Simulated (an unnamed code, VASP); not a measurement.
# How long does r²SCAN take for Ag22?

The system is an interface cell of composition Ag22. A relaxation of the atoms and part of the cell at the r²SCAN+rVV10 level (22 atoms, 9×4×3 k mesh) needed 17 min in the unnamed code, on 4 threads of an Intel Xeon Platinum 8488C (Sapphire Rapids).

Starting cell: 22 atoms, edges of 2.882, 8.647 and 16.787 Å, angles of 90°. Relaxation of the atoms and part of the cell, run with the unnamed code. Settings: plane waves to 500 eV with PAW (an earlier set); a 9×4×3 k mesh; no spin polarisation. r²SCAN+rVV10 took 17 min on 4 threads of an Intel Xeon Platinum 8488C (Sapphire Rapids). Result: no gap.

Another structure of this composition: 22 atoms, edges of 2.867, 8.602 and 14.917 Å, angles of 90°. Single point with forces, stress and fields on a grid, computed with VASP 6.6.1. Settings: plane waves to 400 eV with PAW (Ag); an 8×3×3 k mesh; no spin polarisation; PBEsol. Result: no gap.

The r²SCAN+rVV10 run was launched with `dft run input.yaml --threads 4 --pin off --max-ram 12288MiB --backend cpu --events-out ev --progress --plain --runs-dir out`.

Each time is the wall time of a single run on a host shared with other jobs, which makes it rough. The unnamed code was a development build of December 2026, and later builds may differ in speed. Results belong to these settings; their convergence is not shown here.
